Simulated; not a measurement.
# What HF and r²SCAN cost for AlGeH5O

AlGeH5O has 8 atoms, and is taken here as neutral and with spin multiplicity 1. A run at the r²SCAN-D4/def2-SVP level (89 basis functions) finished in 1.9 s, on 2 threads of an Arm Neoverse V1.

Neighbour distances include: Al–Ge 2.68 Å, Ge–O 2.19 Å, Al–O 1.73 Å, Ge–H 1.63 Å. Single points, computed with an electronic-structure code. Each run used 2 threads of an Arm Neoverse V1.

| Method | Basis | Energy (hartree) | Wall time | Notes |
| --- | --- | --- | --- | --- |
| r²SCAN-D4 | def2-SVP (89 functions) | −2397.19349 | 1.9 s | no search from other starts |
| HF | STO-3G (37 functions) | −2367.46397 | 0.18 s |  |

No cost ratio is given, since the runs differ in settings.

The r²SCAN-D4/def2-SVP run was launched with `dft run input.yaml --threads 2 --pin off --max-ram 4350MiB --events-out events.jsonl --progress --plain --runs-dir runs`.

Each time is the wall time of a single run on a host shared with other jobs, which makes it rough. The times of the program are those of a development build of December 2026. Unless noted, its times include a search for a lower state from other starts. The results hold for the settings shown, and need not be converged.
